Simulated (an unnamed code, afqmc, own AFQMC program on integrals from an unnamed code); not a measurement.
How long does AFQMC/HF take for BNH?

BNH has 3 atoms, and is taken here as neutral and with spin multiplicity 2. A run at the AFQMC/HF/cc-pVQZ level (140 basis functions) finished in 98 s in afqmc, on one NVIDIA H100 GPU and 2 threads of an AMD EPYC 7R13 (Zen 3), building on an earlier run.

Neighbour distances: B–N 1.23 Å, N–H 0.99 Å. The geometry need not be a minimum. Single points, run with the unnamed code.

Method          Basis                       Energy (hartree)  Correlation energy (hartree)  Hardware                                             Notes
BLYP            cc-pVDZ (33 functions)      −80.09503         –                             1 thread, AMD EPYC 7R13 (Zen 3)                      unrestricted
PBE             cc-pVDZ (33 functions)      −80.01193         –                             1 thread, AMD EPYC 7R13 (Zen 3)                      unrestricted
r²SCAN          cc-pVDZ (33 functions)      −80.07521         –                             1 thread, AMD EPYC 7R13 (Zen 3)                      unrestricted
HF              cc-pVDZ (33 functions)      −79.65655         –                             1 thread, AMD EPYC 7R13 (Zen 3)                      unrestricted
B3LYP           cc-pVDZ (33 functions)      −80.12228         –                             1 thread, AMD EPYC 7R13 (Zen 3)                      unrestricted
PBE0            cc-pVDZ (33 functions)      −80.01828         –                             1 thread, AMD EPYC 7R13 (Zen 3)                      unrestricted
ωB97M-V         cc-pVDZ (33 functions)      −80.08670         –                             1 thread, AMD EPYC 7R13 (Zen 3)                      unrestricted
B2PLYP          cc-pVDZ (33 functions)      −80.03966         –                             1 thread, AMD EPYC 7R13 (Zen 3)                      2 frozen orbitals; unrestricted
MP2             6-31G (20 functions)        −79.77420         −0.15078                      1 thread, Arm Neoverse V2                            no frozen orbitals; unrestricted; also forces
RPA@PBE         cc-pVDZ (33 functions)      −79.99696         −0.35414                      1 thread, AMD EPYC 7R13 (Zen 3)                      2 frozen orbitals; unrestricted
SC-NEVPT2(3,3)  cc-pVDZ (33 functions)      −79.87958         –                             1 thread, AMD EPYC 7R13 (Zen 3)                      frozen core; restricted open-shell
CCSD(T)         cc-pVDZ (33 functions)      −79.89814         −0.24159                      1 thread, AMD EPYC 7R13 (Zen 3)                      2 frozen orbitals; unrestricted
CCSD(T)         def2-QZVPP (144 functions)  −79.99494         −0.30839                      1 × NVIDIA H100 + 1 thread, AMD EPYC 7R13 (Zen 3)    2 frozen orbitals; unrestricted
CCSDT           STO-3G (11 functions)       −78.72611         −0.12607                      1 thread, Arm Neoverse V2                            no frozen orbitals; unrestricted; also forces
CCSDT(Q)        cc-pVDZ (33 functions)      −79.90002         −0.24347                      1 thread, AMD EPYC 7R13 (Zen 3)                      2 frozen orbitals; unrestricted
CCSDTQ          6-31G (20 functions)        −79.79232         −0.16890                      1 thread, Intel Xeon Platinum 8259CL (Cascade Lake)  2 frozen orbitals; unrestricted
full CI         6-31G (20 functions)        −79.79236         –                             1 thread, Arm Neoverse V1                            2 frozen orbitals; restricted open-shell

No ratio to PBE/cc-pVDZ is drawn for the higher levels, because of different hardware or settings or searches for a lower state. ⟨S²⟩ of the unrestricted determinant reaches 0.93, against 0.75 for a pure spin state. CCSDT(Q)/cc-pVDZ lies 1.88 millihartree below CCSD(T)/cc-pVDZ.

The geometry is the same as above. Single points, computed with afqmc (an in-house AFQMC program). Settings: unrestricted; 9 correlated electrons; integrals made beforehand.

Method    Basis                    Energy (hartree)  Wall time  Hardware                                            Notes
AFQMC/HF  cc-pVDZ (33 functions)   −79.90198         2.7 min    1 thread, Arm Neoverse V2                           phaseless, with the HF trial state; statistical error 3.15 millihartree
AFQMC/HF  cc-pVQZ (140 functions)  −79.99007         98 s       1 × NVIDIA H100 + 2 threads, AMD EPYC 7R13 (Zen 3)  phaseless, with the HF trial state; statistical error 1.62 millihartree

No ratio is drawn from the two times, since the runs differ in hardware and settings.

The AFQMC/HF/cc-pVQZ run was launched with:
    afqmc ham --method phaseless --trial hf --walkers 200 --populations 10 --least-time 40 --time-step 0.005 --steps-per-block 20 --equilibration-blocks 112 --max-blocks 4000 --target-error 0.0009000000000000001 --factor-cut 1e-05 --start spin_pure --seed 9043 --taylor-order 6

Each time is the wall time of a single run on a host shared with other jobs, which makes it rough. Other jobs may have used the GPU too. The unnamed code was a development build of December 2026. Results belong to these settings; their convergence is not shown here.
